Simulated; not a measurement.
# Re4: results and run times by method

Re4 has 4 atoms, and is taken here as neutral and with spin multiplicity 5, which need not be its ground state. A run at the B2PLYP/def2-TZVP level (160 basis functions) finished in 39 s, on 2 threads of an Intel Xeon Platinum 8375C (Ice Lake), building on an earlier run. Every run below took under a minute.

Neighbour distances: Re–Re 2.29 to 3.09 Å. Single points, run with an electronic-structure code. Settings: def2-TZVP (160 functions); unrestricted; no search from other starts; core potential; started from an earlier run. Hardware for each run: 2 threads of an Intel Xeon Platinum 8375C (Ice Lake).
- PBE-D4: 9.5 s; energy −313.28981 hartree
- r²SCAN-D4: 46 s; energy −313.21385 hartree
- B3LYP-D4: 33 s; energy −313.12974 hartree
- BHLYP-D4: 45 s; energy −312.36520 hartree
- PBE0-D4: 32 s; energy −312.97005 hartree
- B2PLYP (no frozen orbitals): 39 s; energy −312.40975 hartree

No ratio to PBE-D4 is drawn for the higher levels, because of a start from an earlier run. ⟨S²⟩ of the unrestricted determinant reaches 8.66, against 6.00 for a pure spin state.

The B2PLYP run was launched with `dft run in.yaml --threads 2 --pin off --events-out ev --progress --plain --max-ram 4352MiB`.

Each time is the wall time of a single run on a host shared with other jobs, which makes it rough. The program was a development build of December 2026, and later builds may differ in speed. Results belong to these settings; their convergence is not shown here.
